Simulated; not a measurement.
# The cost of calculations on NaW2BiO8

The system is a crystal of composition NaW2BiO8. A relaxation of cell and atoms at the r²SCAN level (12 atoms, 6×6×6 k mesh) needed 80 s, on 8 threads of an AMD EPYC (Zen 3). Every run below took under five minutes.

Starting cell: 12 atoms, space group I-4, edges of 6.930 Å, angles of 134.5°, 134.5° and 66.3°, 13.90 Å³ per atom. Relaxations of cell and atoms, run with an electronic-structure code. Settings: a 6×6×6 k mesh; no spin polarisation.

| Method | Basis | Relaxed volume (Å³/atom) | Gap (eV) | Wall time | Hardware |
| --- | --- | --- | --- | --- | --- |
| PBEsol | PAW, 420 eV | 13.18 | 3.01 | 32 s | 4 threads, Intel Xeon Platinum 8488C (Sapphire Rapids) |
| r²SCAN | PAW, 500 eV | 13.23 | 3.45 | 80 s | 8 threads, AMD EPYC (Zen 3) |

No cost ratio is given, since the runs differ in hardware and settings.

The r²SCAN run was launched with `dft run input.yaml --threads 8 --pin off --max-ram 22528MiB --backend cpu --events-out ev --progress --plain --runs-dir out`.

Times are wall-clock times, each measured once on a shared host, where other jobs can slow it. The times of the program are those of a development build of December 2026. Gaps are read on the k mesh, which can miss the band edges. The results hold for the settings shown, and need not be converged.
